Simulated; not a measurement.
# How long does r²SCAN take for C4H5BCl2O2?

C4H5BCl2O2 (SMILES O=C1COC(B(Cl)Cl)C1) has 14 atoms, and is taken here as neutral and with spin multiplicity 1. A run at the r²SCAN-D4/def2-SVP level (159 basis functions) finished in 2.8 s, on 4 threads of an Arm Neoverse V1.

Neighbour distances include: B–Cl 1.70 to 1.71 Å, C–O 1.20 to 1.43 Å, C–C 1.52 to 1.54 Å, B–C 1.61 Å. Single points, computed with an electronic-structure code. Each one ran with 4 threads of an Arm Neoverse V1.
- r²SCAN-D4 (def2-SVP, 159 functions; no search from other starts): 2.8 s; energy −1250.43229 hartree
- HF (STO-3G, 58 functions): 0.32 s; energy −1233.84086 hartree

No ratio is drawn from the two times, since the runs differ in settings.

The r²SCAN-D4/def2-SVP run was launched with `dft run input.yaml --threads 4 --pin off --max-ram 7830MiB --events-out events.jsonl --progress --plain --runs-dir runs`.

Each time is the wall time of a single run on a shared host, where other jobs can slow it. The program was a development build of December 2026, and later builds may differ in speed. Unless noted, its times include a search for a lower state from other starts. Results belong to these settings; their convergence is not shown here.
